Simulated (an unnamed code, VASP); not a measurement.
What HSE06 cost for Cd8Se4S4

The system is an interface cell of composition Cd8Se4S4. A run at the HSE06 level (16 atoms, 4×4×1 k mesh) needed 4.0 min in the unnamed code, on 4 threads of an Arm Neoverse V2.

Cell: 16 atoms, edges of 4.382, 6.196 and 16.847 Å, angles of 90°. Single points with fields on a grid, run with the unnamed code. Settings: no spin polarisation. Each run used 4 threads of an Arm Neoverse V2.

Method  Basis                         k mesh  Gap (eV)  Largest force (eV/Å)  Wall time  Notes
r²SCAN  PAW (an earlier set), 500 eV  6×4×2   1.01      0.011                 1.7 min    also forces
HSE06   PAW (an earlier set), 420 eV  4×4×1   1.48      –                     4.0 min

No cost ratio is given, since the runs differ in settings.

The cell is the same as above. Single points with forces and stress, run with VASP 6.6.1. Settings: a 6×4×2 k mesh; no spin polarisation. Each one ran with 1 MPI rank on an AMD EPYC (Zen 5).

Method  Basis                    Gap (eV)  Largest force (eV/Å)  Notes
PBE     PAW (Cd, S, Se), 400 eV  0.56      0.009                 also fields on a grid
r²SCAN  PAW (Cd, S, Se), 440 eV  1.00      0.015

The HSE06 run was launched with:
    dft run input.yaml --threads 4 --pin off --max-ram 10240MiB --backend cpu --events-out ev --progress --plain --runs-dir out

Times are wall-clock times, each measured once on a host shared with other jobs, which makes it rough. The unnamed code was a development build of December 2026, and later builds may differ in speed. Gaps lie between the cell's highest filled and lowest empty level on the k mesh. Results belong to these settings; their convergence is not shown here.
